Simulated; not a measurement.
# C7H8Si: results and run times by method

C7H8Si (SMILES C#CC1=CCC(=C)[SiH2]1) has 16 atoms, and is taken here as neutral and with spin multiplicity 1. A run at the r²SCAN-D4/def2-SVP level (156 basis functions) needed 1.6 s, on 4 threads of an Arm Neoverse V2. Every run below took under ten seconds.

Neighbour distances: Si–C 1.89 Å, C–C 1.20 to 1.51 Å, Si–H 1.47 Å, C–H 1.05 to 1.10 Å. Single points, run with an electronic-structure code. Each run used 4 threads of an Arm Neoverse V2.

| Method | Basis | Energy (hartree) | Wall time | Notes |
| --- | --- | --- | --- | --- |
| r²SCAN-D4 | def2-SVP (156 functions) | −560.45924 | 1.6 s | no search from other starts |
| HF | STO-3G (52 functions) | −551.97046 | 0.18 s |  |

No ratio is drawn from the two times, since the runs differ in settings.

The r²SCAN-D4/def2-SVP run was launched with `dft run input.yaml --threads 4 --pin off --max-ram 7830MiB --events-out events.jsonl --progress --plain --runs-dir runs`.

Each time is the wall time of a single run on a host shared with other jobs, which makes it rough. The program was a development build of December 2026, and later builds may differ in speed. Unless noted, its times include a search for a lower state from other starts. The results hold for the settings shown, and need not be converged.
